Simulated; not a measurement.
# What r²SCAN and HSE06 cost for WSi47C48

The system is a supercell of composition WSi47C48 with a charge of −1 per cell. A run at the HSE06 level (96 atoms, 1×1×1 shifted k mesh) finished in 68 s, on one NVIDIA H100 GPU and 4 threads of an AMD EPYC 7R13 (Zen 3). Every run below took under five minutes.

Cell: 96 atoms, edges of 9.234, 10.663 and 10.076 Å, angles of 90°, 10.33 Å³ per atom. Single points with forces, populations and analysis of states, computed with an electronic-structure code. Settings: a 1×1×1 shifted k mesh; spin-polarised; symmetry off. Each run used one NVIDIA H100 GPU and 4 threads of an AMD EPYC 7R13 (Zen 3).
- r²SCAN (plane waves to 500 eV with PAW): 15 s; gap 0.35 eV, largest force 0.383 eV/Å, net moment 3.00 μB
- HSE06 (plane waves to 420 eV with PAW): 68 s; largest force 0.470 eV/Å

No cost ratio is given, since the runs differ in settings. At one k point in this cell, the results of HSE06 may be off. A busy host probably lengthened the runs of r²SCAN and HSE06.

The HSE06 run was launched with `dft run in.yaml --threads 4 --pin off --max-ram 42750MiB --runs-dir r --events-out ev --progress --plain --backend cuda --devices 0, --max-vram 37GiB`.

Each time is the wall time of a single run on a host shared with other jobs, which makes it rough. Other jobs may have used the GPU too. The program was a development build of December 2026, and later builds may differ in speed. With spin, its times can include a search for a lower state. Gaps lie between the cell's highest filled and lowest empty level on the k mesh. The results hold for the settings shown, and need not be converged.
